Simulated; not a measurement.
# Sn16Se16F: results and run times by method

The system is a supercell of composition Sn16Se16F with a charge of −1 per cell. A run at the HSE06 level (33 atoms, 1×1×1 shifted k mesh) took 17 s, on one NVIDIA H100 GPU and 2 threads of an AMD EPYC 7R13 (Zen 3). Every run below took under a minute.

Cell: 33 atoms, edges of 11.812, 8.416 and 9.117 Å, angles of 90°, 27.46 Å³ per atom. Single points with forces, computed with an electronic-structure code. Settings: no spin polarisation. Each run used one NVIDIA H100 GPU and 2 threads of an AMD EPYC 7R13 (Zen 3).

| Method | Basis | k mesh | Gap (eV) | Largest force (eV/Å) | Wall time |
| --- | --- | --- | --- | --- | --- |
| LDA | PAW (an earlier set), 420 eV | 1×1×1 shifted | 1.55 | 0.394 | 1.7 s |
| PBE | PAW (an earlier set), 420 eV | 2×2×2 shifted | 1.14 | 0.284 | 2.8 s |
| r²SCAN | PAW (an earlier set), 500 eV | 1×1×1 shifted | 1.88 | 0.403 | 2.4 s |
| HSE06 | PAW (an earlier set), 420 eV | 1×1×1 shifted | 2.19 | 0.364 | 17 s |

No ratio to PBE is drawn for r²SCAN or HSE06, since the runs differ in settings. The gap is 0.64 eV wider with HSE06 than with LDA. At one k point in this cell, the results of HSE06 may be off.

Times are wall-clock times, each measured once on a host shared with other jobs, which makes it rough. Other jobs may have used the GPU too. The times of the program are those of a development build of December 2026. Gaps lie between the cell's highest filled and lowest empty level on the k mesh. The 1×1×1 mesh is coarse, and a denser one would cost more. The results hold for the settings shown, and need not be converged.
